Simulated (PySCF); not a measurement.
# How long does PBE0 take for C4H10AsBO2?

C4H10AsBO2 (SMILES OB(O)C1CCC[AsH]1) has 18 atoms, and is taken here as neutral and with spin multiplicity 1. An NMR calculation at the PBE0/pcSseg-1 level (210 basis functions) needed 37 s in PySCF, on 1 thread of an Arm Neoverse V1. Every run below took under a minute.

Neighbour distances include: C–As 1.98 to 2.03 Å, B–O 1.36 to 1.37 Å, C–C 1.52 to 1.54 Å, B–C 1.57 Å. NMR calculations, run with PySCF 2.14.0 (with in-house routines). Settings: pcSseg-1 (210 functions); density fitting. Each run used 1 thread of an Arm Neoverse V1.
- CAM-B3LYP: 53 s; mean C shielding 152.5 ppm, mean H shielding 29.21 ppm, HOMO–LUMO gap 9.57 eV
- PBE0 (continuum solvent, chloroform): 37 s; mean C shielding 154.2 ppm, mean H shielding 28.93 ppm, HOMO–LUMO gap 7.43 eV

No ratio is drawn from the two times, since the runs differ in settings.

Each time is the wall time of a single run on a shared host, where other jobs can slow it. The results hold for the settings shown, and need not be converged.
